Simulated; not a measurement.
# Timings for V3Re: PBE and r²SCAN

The system is a crystal of composition V3Re. A relaxation of cell and atoms at the r²SCAN level (4 atoms, 14×14×14 k mesh) needed 80 s, on 1 thread of an Intel Xeon Platinum 8375C (Ice Lake). Every run below took under five minutes.

Starting cell: 4 atoms, space group Fm-3m, edges of 4.245 Å, angles of 60°, 13.52 Å³ per atom. Relaxations of cell and atoms, computed with an electronic-structure code. Settings: a 14×14×14 k mesh; no spin polarisation.

| Method | Basis | Relaxed volume (Å³/atom) | Gap (eV) | Wall time | Hardware |
| --- | --- | --- | --- | --- | --- |
| PBE | PAW, 420 eV | 13.66 | none | 38 s | 1 thread, Arm Neoverse V2 |
| r²SCAN | PAW, 500 eV | 13.45 | none | 80 s | 1 thread, Intel Xeon Platinum 8375C (Ice Lake) |

No cost ratio is given, since the runs differ in hardware and settings.

The r²SCAN run was launched with `dft run input.yaml --threads 1 --pin off --max-ram 2560MiB --backend cpu --events-out ev --progress --plain --runs-dir out`.

Each time is the wall time of a single run on a shared host, where other jobs can slow it. The program was a development build of December 2026, and later builds may differ in speed. Results belong to these settings; their convergence is not shown here.
